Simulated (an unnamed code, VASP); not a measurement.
The cost of calculations on SrGa15O23

The system is a supercell of composition SrGa15O23 with a charge of −1 per cell. A run at the HSE06 level (39 atoms, 1×1×1 shifted k mesh) needed 25 s in the unnamed code, on 8 threads of an AMD EPYC 9R45 (Zen 5), building on an earlier run.

Cell: 39 atoms, edges of 5.399, 10.798 and 10.798 Å, angles of 55.9°, 10.32 Å³ per atom. Single points with forces, computed with the unnamed code. Settings: a 1×1×1 shifted k mesh; no spin polarisation. Each run used 8 threads of an AMD EPYC 9R45 (Zen 5).

Method  Basis                         Gap (eV)  Largest force (eV/Å)  Wall time  Notes
PBE     PAW (an earlier set), 550 eV  2.00      0.013                 2.7 s
r²SCAN  PAW (an earlier set), 500 eV  2.26      0.328                 3.3 s
HSE06   PAW (an earlier set), 420 eV  2.89      0.337                 25 s       started from an earlier run; also populations and analysis of states

No ratio to PBE is drawn for r²SCAN or HSE06, since the runs differ in settings. At one k point in this cell, the results of HSE06 may be off.

The cell is the same as above. Single points with forces and stress, run with VASP 6.6.1. Settings: no spin polarisation. Hardware for each run: 1 MPI rank on an Intel Xeon.

Method  Basis                         k mesh         Largest force (eV/Å)  Notes
PBE     PAW (Ga_d, O, Sr_sv), 520 eV  1×1×1          0.861
r²SCAN  PAW (Ga_d, O, Sr_sv), 580 eV  1×1×1 shifted  0.311                 symmetry off
HSE06   PAW (Ga_d, O, Sr_sv), 520 eV  1×1×1 shifted  0.361                 PRECFOCK = Fast; symmetry off

The HSE06 (unnamed code) run was launched with:
    dft run input.yaml --threads 8 --pin off --max-ram 18841MiB --backend cpu --events-out ev --progress --plain --runs-dir out

Each time is the wall time of a single run on a shared host, where other jobs can slow it. The unnamed code was a development build of December 2026, and later builds may differ in speed. Gaps lie between the cell's highest filled and lowest empty level on the k mesh. The 1×1×1 mesh is coarse, and a denser one would cost more. Results belong to these settings; their convergence is not shown here.
